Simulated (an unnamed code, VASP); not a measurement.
# How long does HSE06 take for LaIn3N4?

The system is a crystal of composition LaIn3N4. A run at the HSE06 level (8 atoms, 6×6×2 k mesh) took 78 s in the unnamed code, on one NVIDIA H100 GPU and 2 threads of an AMD EPYC 7R13 (Zen 3).

Cell: 8 atoms, space group P3m1, edges of 3.653, 3.653 and 11.799 Å, angles of 90°, 90° and 120°, 17.04 Å³ per atom. Single points with forces and stress, run with the unnamed code. Settings: no spin polarisation.

| Method | Basis | k mesh | Gap (eV) | Pressure (GPa) | Largest force (eV/Å) | Wall time | Hardware | Notes |
| --- | --- | --- | --- | --- | --- | --- | --- | --- |
| PBE | PAW, 420 eV | 12×12×2 | 0.44 | 2.8 | 0.176 | 17 s | 2 threads, AMD EPYC 7R13 (Zen 3) | also bands on a path |
| r²SCAN | PAW, 500 eV | 6×6×2 | 0.68 | 0.0 | 0.013 | 10 s | 2 threads, Arm Neoverse V2 |  |
| HSE06 | PAW, 420 eV | 6×6×2 | 1.21 | −1.0 | 0.117 | 78 s | 1 × NVIDIA H100 + 2 threads, AMD EPYC 7R13 (Zen 3) | also bands on a path |
| PBE0 | PAW, 420 eV | 6×6×2 | 1.83 | −1.1 | 0.109 | 82 s | 1 × NVIDIA H100 + 2 threads, AMD EPYC 7R13 (Zen 3) | also bands on a path |

No ratio to PBE is drawn for r²SCAN, HSE06 or PBE0, since the runs differ in hardware and settings.

Starting cell: 8 atoms, space group P3m1, edges of 3.686, 3.686 and 11.894 Å, angles of 90°, 90° and 120°, 17.49 Å³ per atom. Relaxation of cell and atoms, run with VASP 6.6.1. Settings: plane waves to 660 eV with PAW (In_d, La, N); a 12×12×2 k mesh; no spin polarisation; r²SCAN. Result: relaxed volume 17.08 Å³/atom, gap 0.69 eV.

r²SCAN includes a first relaxation with PBE.

Each step of the r²SCAN (VASP) run was launched with `mpirun -np 1 vasp_std > vasp.out`.

Each time is the wall time of a single run on a host shared with other jobs, which makes it rough. Other jobs may have used the GPU too. The unnamed code was a development build of December 2026, and later builds may differ in speed. Gaps are read on the k mesh, which can miss the band edges. The results hold for the settings shown, and need not be converged.
